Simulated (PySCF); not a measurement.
# How long does PBE0 take for CH9FGe2Si?

CH9FGe2Si (SMILES F[CH2][GeH2][GeH2][SiH3]) has 14 atoms, and is taken here as neutral and with spin multiplicity 1. An NMR calculation at the PBE0/pcSseg-1 level (185 basis functions) finished in 71 s in PySCF, on 1 thread of an Intel Xeon at 2.5 GHz. Every run below took under five minutes.

Neighbour distances include: Ge–Ge 2.40 Å, Ge–Si 2.35 Å, Ge–C 2.00 Å, C–F 1.39 Å. NMR calculations, computed with PySCF 2.14.0 (with in-house routines). Settings: pcSseg-1 (185 functions); density fitting.

| Method | Mean C shielding (ppm) | Mean H shielding (ppm) | HOMO–LUMO gap (eV) | Wall time | Hardware | Notes |
| --- | --- | --- | --- | --- | --- | --- |
| OLYP | 99.9 | 27.63 | 5.75 | 19 s | 1 thread, Arm Neoverse V2 | continuum solvent, dimethylsulfoxide |
| PBE0 | 106.4 | 27.62 | 7.71 | 71 s | 1 thread, Intel Xeon at 2.5 GHz |  |

No cost ratio is given, since the runs differ in hardware and settings.

Each time is the wall time of a single run on a shared host, where other jobs can slow it. The results hold for the settings shown, and need not be converged.
